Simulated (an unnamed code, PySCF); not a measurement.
# How long does CCSD(T) take for C2H7AlO?

C2H7AlO has 11 atoms, and is taken here as neutral and with spin multiplicity 1. A run at the CCSD(T)/def2-TZVPP level (233 basis functions) took 2.4 s in the unnamed code, on one NVIDIA H100 GPU and 2 threads of an AMD EPYC 7R13 (Zen 3), building on an earlier run.

Neighbour distances include: Al–O 1.69 Å, C–O 1.39 Å, C–C 1.53 Å, Al–H 1.60 Å. Single points, computed with the unnamed code. Settings: no search from other starts; started from an earlier run.

| Method | Basis | Energy (hartree) | Correlation energy (hartree) | HOMO–LUMO gap (eV) | Wall time | Hardware | Notes |
| --- | --- | --- | --- | --- | --- | --- | --- |
| PBE-D4 | def2-TZVP (172 functions) | −397.83778 | – | 4.45 | 1.5 s | 2 threads, AMD EPYC 7R13 (Zen 3) |  |
| revPBE-D4 | def2-TZVP (172 functions) | −398.08478 | – | 4.50 | 1.5 s | 2 threads, AMD EPYC 7R13 (Zen 3) |  |
| r²SCAN-D4 | def2-TZVP (172 functions) | −398.05353 | – | 5.12 | 2.8 s | 2 threads, AMD EPYC 7R13 (Zen 3) |  |
| HF | def2-TZVP (172 functions) | −396.69115 | – | 12.69 | 1.0 s | 2 threads, AMD EPYC 7R13 (Zen 3) |  |
| CAM-B3LYP-D4 | def2-TZVP (172 functions) | −398.11293 | – | 8.95 | 2.3 s | 2 threads, AMD EPYC 7R13 (Zen 3) |  |
| LC-ωPBE | def2-TZVP (172 functions) | −397.99658 | – | 11.37 | 2.0 s | 2 threads, AMD EPYC 7R13 (Zen 3) |  |
| PBE0-D4 | def2-TZVP (172 functions) | −397.87609 | – | 6.63 | 2.0 s | 2 threads, AMD EPYC 7R13 (Zen 3) |  |
| B2PLYP | def2-TZVP (172 functions) | −397.92150 | – | – | 3.4 s | 2 threads, AMD EPYC 7R13 (Zen 3) | 8 frozen orbitals |
| MP2 | def2-TZVP (172 functions) | −397.34260 | −0.65144 | – | 2.0 s | 2 threads, AMD EPYC 7R13 (Zen 3) | 8 frozen orbitals |
| RPA@PBE | def2-TZVP (172 functions) | −397.74201 | −1.09817 | – | 3.3 s | 2 threads, AMD EPYC 7R13 (Zen 3) | 8 frozen orbitals |
| CCSD(T) | def2-TZVP (172 functions) | −397.41028 | −0.71913 | – | 39 s | 2 threads, Arm Neoverse V1 | 8 frozen orbitals |
| CCSD(T) | def2-TZVPP (233 functions) | −397.43007 | −0.73690 | – | 2.4 s | 1 × NVIDIA H100 + 2 threads, AMD EPYC 7R13 (Zen 3) | 8 frozen orbitals |

No ratio to PBE-D4/def2-TZVP is drawn for the higher levels, because of different hardware or settings or a start from an earlier run. MP2/def2-TZVP gives 91 % of the correlation energy of CCSD(T)/def2-TZVP.

Another geometry was used too. Neighbour distances include: Al–O 1.68 Å, C–O 1.38 Å, C–C 1.52 Å, Al–H 1.59 Å. NMR calculations, run with PySCF 2.14.0 (with in-house routines). Settings: pcSseg-2 (249 functions); density fitting. Hardware for each run: 1 thread of an Arm Neoverse V1.

| Method | Mean C shielding (ppm) | Mean H shielding (ppm) | HOMO–LUMO gap (eV) |
| --- | --- | --- | --- |
| PBE | 133.2 | 28.03 | 4.49 |
| PBE0 | 139.7 | 28.24 | 6.63 |

The CCSD(T)/def2-TZVPP run was launched with `dft run in.yaml --threads 2 --pin off --events-out ev --progress --plain --max-ram 31744MiB --backend cuda --devices 0, --max-vram 18GiB`.

Each time is the wall time of a single run on a host shared with other jobs, which makes it rough. Other jobs may have used the GPU too. The unnamed code was a development build of December 2026, and later builds may differ in speed. Results belong to these settings; their convergence is not shown here.
